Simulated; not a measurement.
# How long does PBE0 take for C2H12Si3?

C2H12Si3 (SMILES C[SiH](C)[SiH2][SiH3]) has 17 atoms, and is taken here as neutral and with spin multiplicity 3, which need not be its ground state. A run at the PBE0/def2-SVPD level (208 basis functions) finished in 1.9 min, on 2 threads of an AMD EPYC (Zen 3). Every run below took under five minutes.

Neighbour distances: Si–Si 2.34 to 2.35 Å, Si–C 1.88 to 1.89 Å, Si–H 1.50 Å, C–H 1.10 Å. Single point, computed with an electronic-structure code. Settings: def2-SVPD (208 functions); unrestricted. PBE0 took 1.9 min on 2 threads of an AMD EPYC (Zen 3). Result: energy −950.91812 hartree.

Another geometry was used too. Neighbour distances: Si–Si 2.31 to 2.33 Å, Si–C 1.91 Å, Si–H 1.46 to 1.48 Å, C–H 1.09 Å. Single point, computed with an electronic-structure code. Settings: def2-SVP (142 functions); unrestricted; no search from other starts. r²SCAN-D4 took 16 s on 2 threads of an AMD EPYC (Zen 3). Result: energy −951.23972 hartree.

The PBE0/def2-SVPD run was launched with `dft run input.yaml --threads 2 --pin off --max-ram 5220MiB --events-out events.jsonl --progress --plain --runs-dir runs`.

Each time is the wall time of a single run on a shared host, where other jobs can slow it. The times of the program are those of a development build of December 2026. Unless noted, its times include a search for a lower state from other starts. The results hold for the settings shown, and need not be converged.
